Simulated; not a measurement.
# Ge4H2O9: results and run times by method

Ge4H2O9 has 15 atoms, and is taken here with a charge of −1 and with spin multiplicity 2. A run at the PBE0-D4/def2-SVP level (264 basis functions) took 48 s, on 4 threads of an Intel Xeon at 2.5 GHz. Every run below took under a minute.

Neighbour distances: Ge–Ge 2.54 Å, Ge–O 1.64 to 1.86 Å, O–H 0.98 to 1.00 Å. Single points, computed with an electronic-structure code. Settings: def2-SVP (264 functions); unrestricted; no search from other starts. Each run used 4 threads of an Intel Xeon at 2.5 GHz.

| Method | Energy (hartree) | Wall time | Notes |
| --- | --- | --- | --- |
| PBE-D4 | −8983.05555 | 17 s | started from an earlier run |
| PBE0-D4 | −8983.19717 | 48 s |  |

No ratio is drawn from the two times, since the runs differ in settings. The highest filled level lies above zero in at least one run, where the extra charge is then held only by the finite basis.

The PBE0-D4 run was launched with `dft run in.yaml --threads 4 --pin off --events-out ev --progress --plain --max-ram 6963MiB`.

Each time is the wall time of a single run on a host shared with other jobs, which makes it rough. The times of the program are those of a development build of December 2026. The results hold for the settings shown, and need not be converged.
